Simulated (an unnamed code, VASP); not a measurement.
# Mg3Zn13O16: results and run times by method

The system is a periodic cell of composition Mg3Zn13O16. A run at the HSE06 level (64 atoms, 1×1×1 k mesh) needed 15 min in VASP, on one NVIDIA H100 GPU and 4 MPI ranks on an AMD EPYC 7R13 (Zen 3).

Cell: 64 atoms, space group P1, edges of 8.512 Å, angles of 90°, 9.64 Å³ per atom. Single point with forces and stress, run with VASP 6.6.1. Settings: plane waves to 520 eV with PAW (Mg, O, Zn); a 1×1×1 k mesh; no spin polarisation. HSE06 (PRECFOCK = Fast) took 15 min on one NVIDIA H100 GPU and 4 MPI ranks on an AMD EPYC 7R13 (Zen 3). Result: gap 3.07 eV, pressure 1.9 GPa, largest force 0.164 eV/Å.

The time of HSE06 includes a first step with PBE, which took 4.3 min.

Starting cell: 64 atoms, space group P1, edges of 8.511 Å, angles of 90°, 9.63 Å³ per atom. Relaxation of the atoms and part of the cell, run with the unnamed code. Further output: populations. Settings: plane waves to 420 eV with PAW; a 1×1×1 shifted k mesh; no spin polarisation; symmetry off. PBEsol result: relaxed volume 9.64 Å³/atom, gap 2.64 eV.

Each step of the HSE06 run was launched with `mpirun -np 4 vasp_gam > vasp.out`.

Times are wall-clock times, each measured once on a host shared with other jobs, which makes it rough. Other jobs may have used the GPU too. Gaps are read on the k mesh, which can miss the band edges. The 1×1×1 mesh is coarse, and a denser one would cost more. The results hold for the settings shown, and need not be converged.
